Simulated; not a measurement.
# Timings for C3H9N: PBE, CCSD(T) and more

C3H9N has 13 atoms, and is taken here as neutral and with spin multiplicity 1. A run at the CCSD(T)/def2-TZVPP level (250 basis functions) finished in 32 s, on 4 threads of an AMD EPYC 9R45 (Zen 5). Every run below took under a minute.

Neighbour distances: C–N 1.58 Å, C–C 1.48 to 1.51 Å, N–H 1.02 to 1.12 Å, C–H 1.09 to 1.10 Å. The geometry comes from a search for a transition state. Single points, run with an electronic-structure code. Hardware for each run: 4 threads of an AMD EPYC 9R45 (Zen 5).

| Method | Basis | Energy (hartree) | Correlation energy (hartree) | HOMO–LUMO gap (eV) | Wall time | Notes |
| --- | --- | --- | --- | --- | --- | --- |
| LDA | def2-TZVPP (250 functions) | −172.85850 | – | – | 0.50 s |  |
| PBE-D4 | def2-TZVPP (250 functions) | −174.21801 | – | – | 0.70 s |  |
| B97M-V | def2-TZVPP (250 functions) | −174.43586 | – | – | 2.4 s |  |
| r²SCAN-D4 | def2-TZVPP (250 functions) | −174.33855 | – | – | 1.1 s |  |
| HF | STO-3G (29 functions) | −170.99494 | – | – | 0.10 s |  |
| B3LYP-D4 | def2-TZVPP (250 functions) | −174.46712 | – | – | 0.85 s |  |
| PBE0-D4 | def2-TZVPP (250 functions) | −174.23791 | – | 4.71 | 0.90 s |  |
| ωB97M-V | def2-TZVPP (250 functions) | −174.34333 | – | – | 2.1 s |  |
| B2PLYP | def2-TZVPP (250 functions) | −174.27995 | – | – | 1.8 s | 4 frozen orbitals |
| MP2 | def2-QZVPP (498 functions) | −174.05576 | −0.82142 | – | 8.5 s | 4 frozen orbitals |
| RPA@PBE | def2-TZVPP (250 functions) | −174.46524 | −1.28156 | – | 1.8 s | 4 frozen orbitals |
| CCSD(T) | def2-TZVPP (250 functions) | −174.07077 | −0.84522 | – | 32 s | 4 frozen orbitals |

With matching settings and hardware, B2PLYP/def2-TZVPP took about 0.73 times as long as B97M-V/def2-TZVPP, RPA@PBE/def2-TZVPP about 0.75 times and CCSD(T)/def2-TZVPP about 13 times. A ratio under one can come from fewer iterations or a quieter host. No ratio to B97M-V/def2-TZVPP is drawn for B3LYP-D4/def2-TZVPP, PBE0-D4/def2-TZVPP or MP2/def2-QZVPP, because of different settings or a very short run.

The CCSD(T)/def2-TZVPP run was launched with `dft run in.yaml --threads 4 --pin off --events-out ev --progress --plain --max-ram 9574MiB`.

Each time is the wall time of a single run on a shared host, where other jobs can slow it. The times of the program are those of a development build of December 2026. Unless noted, its times include a search for a lower state from other starts. The results hold for the settings shown, and need not be converged.
